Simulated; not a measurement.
# Si17N23F: results and run times by method

The system is a supercell of composition Si17N23F. A run at the HSE06 level (41 atoms, 1×1×1 shifted k mesh) needed 17 s, on 8 threads of an Intel Xeon 6975P-C (Granite Rapids), building on an earlier run. Every run below took under a minute.

Cell: 41 atoms, edges of 7.663, 7.663 and 8.778 Å, angles of 90°, 90° and 120°, 10.89 Å³ per atom. Single points with forces, computed with an electronic-structure code. Settings: a 1×1×1 shifted k mesh; no spin polarisation. Hardware for each run: 8 threads of an Intel Xeon 6975P-C (Granite Rapids).
- PBE (plane waves to 420 eV with PAW (an earlier set); started from an earlier run): 0.96 s; gap 0.08 eV, largest force 0.022 eV/Å
- r²SCAN (plane waves to 500 eV with PAW (an earlier set)): 3.5 s; gap 0.14 eV, largest force 0.291 eV/Å
- HSE06 (plane waves to 420 eV with PAW (an earlier set); started from an earlier run; also populations and analysis of states): 17 s; gap 0.83 eV, largest force 0.407 eV/Å

No ratio to PBE is drawn for r²SCAN or HSE06, since the runs differ in settings. The gap is 0.75 eV wider with HSE06 than with PBE. At one k point in this cell, the results of HSE06 may be off.

The HSE06 run was launched with `dft run input.yaml --threads 8 --pin off --max-ram 18841MiB --backend cpu --events-out ev --progress --plain --runs-dir out`.

Times are wall-clock times, each measured once on a shared host, where other jobs can slow it. The program was a development build of December 2026, and later builds may differ in speed. Gaps lie between the cell's highest filled and lowest empty level on the k mesh. The 1×1×1 mesh is coarse, and a denser one would cost more. Results belong to these settings; their convergence is not shown here.
